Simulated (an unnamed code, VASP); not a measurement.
What r²SCAN cost for ScIn2Se2

The system is a crystal of composition ScIn2Se2. A run at the r²SCAN level (5 atoms, 12×12×4 k mesh) took 36 s in the unnamed code, on 1 thread of an Intel Xeon 6975P-C (Granite Rapids).

Starting cell: 5 atoms, space group P-3m1, edges of 3.852, 3.852 and 10.405 Å, angles of 90°, 90° and 120°, 26.74 Å³ per atom. Relaxation of cell and atoms, computed with VASP 6.6.1. Settings: plane waves to 600 eV with PAW (In_d, Sc_sv, Se); a 12×12×4 k mesh; no spin polarisation; PBE. Result: relaxed volume 26.63 Å³/atom, no gap.

Another cell: 5 atoms, space group P-3m1, edges of 3.845, 3.845 and 10.390 Å, angles of 90°, 90° and 120°, 26.60 Å³ per atom. Single point with forces and stress, computed with the unnamed code. Settings: plane waves to 500 eV with PAW; a 12×12×4 k mesh; no spin polarisation. r²SCAN took 36 s on 1 thread of an Intel Xeon 6975P-C (Granite Rapids). Result: no gap, pressure −0.8 GPa, largest force 0.065 eV/Å.

The r²SCAN run was launched with:
    dft run input.yaml --threads 1 --pin off --max-ram 2560MiB --backend cpu --events-out ev --progress --plain --runs-dir out

Times are wall-clock times, each measured once on a host shared with other jobs, which makes it rough. The times of the unnamed code are those of a development build of December 2026. The results hold for the settings shown, and need not be converged.
